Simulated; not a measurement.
How long does CCSD(T) take for C4H11BiO?

C4H11BiO has 17 atoms, and is taken here as neutral and with spin multiplicity 1. A run at the CCSD(T)/def2-SVP level (151 basis functions) needed 38 s, on 4 threads of an Intel Xeon Platinum 8259CL (Cascade Lake), building on an earlier run. Every run below took under a minute.

Neighbour distances include: Bi–O 2.15 Å, C–Bi 2.29 Å, C–O 1.41 Å, C–C 1.52 Å. Single points, run with an electronic-structure code. Settings: no search from other starts; core potential; started from an earlier run. Each run used 4 threads of an Intel Xeon Platinum 8259CL (Cascade Lake).

Method     Basis                      Energy (hartree)  Correlation energy (hartree)  HOMO–LUMO gap (eV)  Dipole (D)  Wall time  Notes
PBE-D4     def2-TZVP (271 functions)  −448.72541        –                             3.69                2.02        3.8 s      also forces
r²SCAN-D4  def2-TZVP (271 functions)  −448.95494        –                             4.20                –           5.5 s
B3LYP-D4   def2-TZVP (271 functions)  −449.09827        –                             5.43                –           4.9 s
LC-ωPBE    def2-TZVP (271 functions)  −448.87621        –                             10.39               –           4.2 s
PBE0-D4    def2-TZVP (271 functions)  −448.71847        –                             5.90                –           4.6 s
MP2        def2-TZVP (271 functions)  −447.72890        −1.37307                      –                   –           7.5 s      9 frozen orbitals
CCSD(T)    def2-SVP (151 functions)   −447.07672        −0.99797                      –                   –           38 s       9 frozen orbitals

No ratio to PBE-D4/def2-TZVP is drawn for the higher levels, since the runs differ in settings.

The CCSD(T)/def2-SVP run was launched with:
    dft run in.yaml --threads 4 --pin off --events-out ev --progress --plain --max-ram 4787MiB

Times are wall-clock times, each measured once on a host shared with other jobs, which makes it rough. The program was a development build of December 2026, and later builds may differ in speed. Results belong to these settings; their convergence is not shown here.
